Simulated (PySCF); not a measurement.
# What HCTH407 and PBE0 cost for C6H8

C6H8 (SMILES CC=C1C=C1C) has 14 atoms, and is taken here as neutral and with spin multiplicity 1. An NMR calculation at the PBE0/pcSseg-1 level (142 basis functions) took 27 s in PySCF, on 1 thread of an Arm Neoverse N1. Every run below took under five minutes.

Neighbour distances: C–C 1.31 to 1.50 Å, C–H 1.06 to 1.09 Å. NMR calculations with field gradients, run with PySCF 2.14.0 (with in-house routines). Settings: density fitting. Hardware for each run: 1 thread of an Arm Neoverse N1.
- HCTH407 (ANO-RCC-VDZP, 124 functions; also a triplet excitation): 1.9 min; mean C shielding 108.6 ppm, mean H shielding 28.60 ppm, HOMO–LUMO gap 3.45 eV
- PBE0 (pcSseg-1, 142 functions; also fields on a grid): 27 s; mean C shielding 101.9 ppm, mean H shielding 28.64 ppm, HOMO–LUMO gap 5.49 eV

No cost ratio is given, since the runs differ in settings.

Each time is the wall time of a single run on a host shared with other jobs, which makes it rough. The results hold for the settings shown, and need not be converged.
